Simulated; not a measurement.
The cost of calculations on Cd2Se3

Cd2Se3 has 5 atoms, and is taken here with a charge of −1 and with spin multiplicity 2. A run at the RPA@PBE/def2-TZVPD level (251 basis functions) needed 24 s, on 4 threads of an Arm Neoverse V2, building on an earlier run.

Neighbour distances: Cd–Se 2.41 to 2.48 Å. Single points, run with an electronic-structure code. Settings: unrestricted; core potential. Hardware for each run: 4 threads of an Arm Neoverse V2.

Method     Basis                       Energy (hartree)  Correlation energy (hartree)  Wall time  Notes
BLYP-D4    def2-TZVPD (251 functions)  −7540.47024       –                             21 s       no search from other starts; started from an earlier run
PBE-D4     def2-TZVPD (251 functions)  −7539.36137       –                             23 s       no search from other starts; started from an earlier run; also forces
r²SCAN-D4  def2-TZVPD (251 functions)  −7540.50781       –                             51 s       no search from other starts; started from an earlier run
HF         def2-TZVPD (251 functions)  −7533.47039       –                             36 s       no search from other starts; started from an earlier run
PBE0-D4    def2-TZVPD (251 functions)  −7539.55554       –                             41 s       no search from other starts; started from an earlier run
B2GP-PLYP  def2-mTZVP (174 functions)  −7538.19955       –                             98 s       27 frozen orbitals; also forces
MP2        def2-TZVPD (251 functions)  −7535.26157       −1.79118                      67 s       27 frozen orbitals; no search from other starts; started from an earlier run
RPA@PBE    def2-TZVPD (251 functions)  −7535.86377       −2.52686                      24 s       27 frozen orbitals; no search from other starts; started from an earlier run

No ratio to PBE-D4/def2-TZVPD is drawn for the higher levels, since the runs differ in settings.

The RPA@PBE/def2-TZVPD run was launched with:
    dft run in.yaml --threads 4 --pin off --events-out ev --progress --plain --max-ram 4787MiB

Times are wall-clock times, each measured once on a shared host, where other jobs can slow it. The times of the program are those of a development build of December 2026. Unless noted, its times include a search for a lower state from other starts. Results belong to these settings; their convergence is not shown here.
